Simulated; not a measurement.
# What PBE and CCSD(T) cost for CH4OSi2

CH4OSi2 has 8 atoms, and is taken here as neutral and with spin multiplicity 1. A run at the CCSD(T)/def2-TZVPP level (202 basis functions) needed 66 s, on 2 threads of an Arm Neoverse V1. Every run below took under five minutes.

Neighbour distances include: Si–Si 2.42 Å, Si–C 1.67 to 2.26 Å, C–O 1.30 Å, Si–H 1.49 Å. Single points, run with an electronic-structure code. Settings: def2-TZVPP (202 functions). Hardware for each run: 2 threads of an Arm Neoverse V1.
- PBE-D4: 2.5 s; energy −694.26839 hartree
- r²SCAN-D4: 5.5 s; energy −694.57283 hartree
- B3LYP-D4: 3.3 s; energy −694.73671 hartree
- PBE0-D4: 3.7 s; energy −694.31625 hartree, HOMO–LUMO gap 5.11 eV
- ωB97M-V: 13 s; energy −694.59993 hartree
- CCSD(T) (12 frozen orbitals): 66 s; energy −693.57215 hartree, correlation energy −0.70470 hartree

At the same numerical settings on the same kind of machine, r²SCAN-D4 took about 2.2 times as long as PBE-D4, ωB97M-V about 5.0 times and CCSD(T) about 26 times.

The CCSD(T) run was launched with `dft run in.yaml --threads 2 --pin off --events-out ev --progress --plain --max-ram 4352MiB`.

Each time is the wall time of a single run on a shared host, where other jobs can slow it. The times of the program are those of a development build of December 2026. Unless noted, its times include a search for a lower state from other starts. The results hold for the settings shown, and need not be converged.
